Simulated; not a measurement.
# Timings for Ti3Os: PBE and r²SCAN

The system is a crystal of composition Ti3Os. A run at the r²SCAN level (8 atoms, 7×7×7 k mesh) needed 9.0 min, on 1 thread of an Intel Xeon Platinum 8375C (Ice Lake), building on an earlier run. Every run below took under ten minutes.

Starting cell: 8 atoms, space group P6_3/mmc, edges of 4.517, 4.517 and 7.751 Å, angles of 90°, 90° and 120°, 17.12 Å³ per atom. Relaxation of cell and atoms, run with an electronic-structure code. Settings: plane waves to 420 eV with PAW; a 12×12×6 k mesh; no spin polarisation. PBE took 3.3 min on 1 thread of an Arm Neoverse V1. Result: relaxed volume 17.11 Å³/atom, no gap.

Another cell: 8 atoms, space group P6_3/mmc, edges of 5.802, 5.802 and 4.695 Å, angles of 90°, 90° and 60°, 17.11 Å³ per atom. Single point with forces, stress, bands on a path, DOS, Bader charges, populations and fields on a grid, run with an electronic-structure code. Settings: plane waves to 500 eV with PAW; a 7×7×7 k mesh; no spin polarisation; started from an earlier run. r²SCAN took 9.0 min on 1 thread of an Intel Xeon Platinum 8375C (Ice Lake). Result: no gap, pressure −11.2 GPa, largest force 1.097 eV/Å.

The forces show that the atoms are well away from equilibrium.

The r²SCAN run was launched with `dft run input.yaml --threads 1 --pin off --max-ram 2560MiB --backend cpu --events-out ev --progress --plain --runs-dir out`.

Times are wall-clock times, each measured once on a host shared with other jobs, which makes it rough. The times of the program are those of a development build of December 2026. Results belong to these settings; their convergence is not shown here.
